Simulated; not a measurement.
# How long does CCSD(T) take for C6H7BF2?

C6H7BF2 (SMILES FB(F)C1C2C=CCC21) has 16 atoms, and is taken here as neutral and with spin multiplicity 1. A run at the CCSD(T)/def2-SVP level (161 basis functions) needed 70 s, on 4 threads of an Arm Neoverse V1. Every run below took under five minutes.

Neighbour distances: B–F 1.32 to 1.33 Å, C–C 1.34 to 1.53 Å, B–C 1.54 Å, C–H 1.09 to 1.10 Å. Single points, computed with an electronic-structure code. Each one ran with 4 threads of an Arm Neoverse V1.
- MP2 (def2-TZVPP, 377 functions; 9 frozen orbitals): 14 s; energy −456.67744 hartree, correlation energy −1.55838 hartree
- CCSD(T) (def2-SVP, 161 functions; 9 frozen orbitals): 70 s; energy −455.93611 hartree, correlation energy −1.34394 hartree

No cost ratio is given, since the runs differ in settings.

Another geometry was used too. Neighbour distances: B–F 1.32 Å, C–C 1.33 to 1.54 Å, B–C 1.54 Å, C–H 1.08 to 1.09 Å. Single point, run with an electronic-structure code. Settings: def2-SVP (161 functions); no search from other starts. r²SCAN-D4 took 2.4 s on 4 threads of an Arm Neoverse V1. Result: energy −456.89589 hartree.

The CCSD(T)/def2-SVP run was launched with `dft run input.yaml --threads 4 --pin off --max-ram 7830MiB --events-out events.jsonl --progress --plain --runs-dir runs`.

Each time is the wall time of a single run on a shared host, where other jobs can slow it. The program was a development build of December 2026, and later builds may differ in speed. Unless noted, its times include a search for a lower state from other starts. Results belong to these settings; their convergence is not shown here.
